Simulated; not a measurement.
# How long does HSE06 take for CuSi127?

The system is a supercell of composition CuSi127 with a charge of +2 per cell. A run at the HSE06 level (128 atoms, 1×1×1 shifted k mesh) needed 2.0 min, on one NVIDIA H100 GPU and 4 threads of an AMD EPYC 7R13 (Zen 3), building on an earlier run. Every run below took under five minutes.

Cell: 128 atoms, edges of 15.471 Å, angles of 60°, 20.46 Å³ per atom. Single points with forces, run with an electronic-structure code. Settings: spin-polarised; total moment held. Each one ran with one NVIDIA H100 GPU and 4 threads of an AMD EPYC 7R13 (Zen 3).

| Method | Basis | k mesh | Gap (eV) | Largest force (eV/Å) | Net moment (μB) | Wall time | Notes |
| --- | --- | --- | --- | --- | --- | --- | --- |
| PBE | PAW (an earlier set), 420 eV | 2×2×2 shifted | none | 0.321 | 1.00 | 47 s | started from an earlier run; also populations, field gradients and analysis of states |
| r²SCAN | PAW (an earlier set), 500 eV | 2×2×2 shifted | 0.06 | 0.317 | 1.00 | 17 s |  |
| HSE06 | PAW (an earlier set), 420 eV | 1×1×1 shifted | – | 0.391 | – | 2.0 min | started from an earlier run; also populations, field gradients and analysis of states |

No ratio to PBE is drawn for r²SCAN or HSE06, since the runs differ in settings. At one k point in this cell, the results of HSE06 may be off.

Times are wall-clock times, each measured once on a host shared with other jobs, which makes it rough. Other jobs may have used the GPU too. The times of the program are those of a development build of December 2026. With spin, its times can include a search for a lower state. Gaps lie between the cell's highest filled and lowest empty level on the k mesh. Results belong to these settings; their convergence is not shown here.
